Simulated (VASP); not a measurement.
# The cost of calculations on NaCN2H6O2Cl

The system is a periodic cell of composition NaCN2H6O2Cl. A run at the r²SCAN level (26 atoms, 5×5×4 k mesh) finished in 8.1 min in VASP, on one NVIDIA H100 GPU and 4 MPI ranks on an AMD EPYC 7R13 (Zen 3). Every run below took under ten minutes.

Cell: 26 atoms, space group C2, edges of 9.616, 9.616 and 6.485 Å, angles of 109.6°, 109.6° and 31.6°, 11.33 Å³ per atom. Single points with forces, stress and field gradients, computed with VASP 6.6.1. Settings: a 5×5×4 k mesh; no spin polarisation.

| Method | Basis | Gap (eV) | Pressure (GPa) | Largest force (eV/Å) | Wall time | Hardware |
| --- | --- | --- | --- | --- | --- | --- |
| LDA | PAW (C, Cl, H, N, Na_pv, O), 520 eV | 4.63 | −2.1 | 0.777 | 2.0 min | 1 × NVIDIA H100 + 1 MPI rank, AMD EPYC 7R13 (Zen 3) |
| PBE | PAW (C, Cl, H, N, Na_pv, O), 520 eV | 4.99 | 0.7 | 0.316 | 98 s | 1 × NVIDIA H100 + 1 MPI rank, AMD EPYC 7R13 (Zen 3) |
| r²SCAN | PAW (C, Cl, H, N, Na_pv, O), 580 eV | 5.53 | −1.6 | 0.393 | 8.1 min | 1 × NVIDIA H100 + 4 MPI ranks, AMD EPYC 7R13 (Zen 3) |

No ratio to PBE is drawn for r²SCAN, since the runs differ in hardware and settings. The time of r²SCAN includes a first step with PBE, which took 3.7 min. A busy host probably lengthened the run of r²SCAN.

Each step of the r²SCAN run was launched with `mpirun -np 4 vasp_std > vasp.out`.

Times are wall-clock times, each measured once on a host shared with other jobs, which makes it rough. Other jobs may have used the GPU too. Gaps are read on the k mesh, which can miss the band edges. The results hold for the settings shown, and need not be converged.
